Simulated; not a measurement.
# The cost of calculations on Si2NH7OF4

Si2NH7OF4 has 15 atoms, and is taken here as neutral and with spin multiplicity 1. A run at the CCSD(T)/def2-TZVPP level (368 basis functions) needed 36 s, on one NVIDIA H100 GPU and 4 threads of an AMD EPYC 7R13 (Zen 3). Every run below took under a minute.

Neighbour distances include: Si–F 1.57 to 1.58 Å, Si–O 1.65 Å, Si–N 1.71 Å, Si–H 1.48 to 1.49 Å. No bond of normal length joins SiNH2F3, SiH4O and HF, which come within 1.70 Å. The geometry need not be a minimum. Single points, computed with an electronic-structure code.

| Method | Basis | Energy (hartree) | Correlation energy (hartree) | HOMO–LUMO gap (eV) | Wall time | Hardware | Notes |
| --- | --- | --- | --- | --- | --- | --- | --- |
| LDA | def2-TZVPP (368 functions) | −1107.23975 | – | – | 5.5 s | 1 × NVIDIA H100 + 4 threads, AMD EPYC 7R13 (Zen 3) |  |
| PBE-D4 | def2-TZVPP (368 functions) | −1112.28752 | – | – | 6.5 s | 1 × NVIDIA H100 + 4 threads, AMD EPYC 7R13 (Zen 3) |  |
| B97M-V | def2-TZVPP (368 functions) | −1112.79048 | – | – | 8.0 s | 1 × NVIDIA H100 + 4 threads, AMD EPYC 7R13 (Zen 3) |  |
| r²SCAN-D4 | def2-TZVPP (368 functions) | −1112.84046 | – | – | 4.8 s | 1 × NVIDIA H100 + 4 threads, AMD EPYC 7R13 (Zen 3) |  |
| HF | STO-3G (55 functions) | −1095.06770 | – | – | 0.30 s | 4 threads, AMD EPYC 7R13 (Zen 3) |  |
| B3LYP-D4 | def2-TZVPP (368 functions) | −1113.18483 | – | – | 5.0 s | 1 × NVIDIA H100 + 4 threads, AMD EPYC 7R13 (Zen 3) |  |
| PBE0-D4 | def2-TZVPP (368 functions) | −1112.35078 | – | 8.79 | 5.5 s | 1 × NVIDIA H100 + 4 threads, AMD EPYC 7R13 (Zen 3) |  |
| ωB97M-V | def2-TZVPP (368 functions) | −1112.93291 | – | – | 8.0 s | 1 × NVIDIA H100 + 4 threads, AMD EPYC 7R13 (Zen 3) |  |
| PBE-QIDH | def2-TZVPP (368 functions) | −1112.12360 | – | – | 7.0 s | 1 × NVIDIA H100 + 4 threads, AMD EPYC 7R13 (Zen 3) | 16 frozen orbitals |
| MP2 | def2-QZVPP (692 functions) | −1111.52240 | −1.88711 | – | 11 s | 1 × NVIDIA H100 + 4 threads, AMD EPYC 7R13 (Zen 3) | 16 frozen orbitals |
| RPA@PBE | def2-TZVPP (368 functions) | −1112.16244 | −2.67827 | – | 9.0 s | 1 × NVIDIA H100 + 4 threads, AMD EPYC 7R13 (Zen 3) | 16 frozen orbitals |
| CCSD(T) | def2-TZVPP (368 functions) | −1111.41005 | −1.81935 | – | 36 s | 1 × NVIDIA H100 + 4 threads, AMD EPYC 7R13 (Zen 3) | 16 frozen orbitals |

No ratio to PBE-D4/def2-TZVPP is drawn for the higher levels, because of different settings or a GPU on a shared host.

The CCSD(T)/def2-TZVPP run was launched with `dft run in.yaml --threads 4 --pin off --events-out ev --progress --plain --max-ram 66560MiB --backend cuda --devices 0, --max-vram 37GiB`.

Each time is the wall time of a single run on a host shared with other jobs, which makes it rough. Other jobs may have used the GPU too. The program was a development build of December 2026, and later builds may differ in speed. Unless noted, its times include a search for a lower state from other starts. The results hold for the settings shown, and need not be converged.
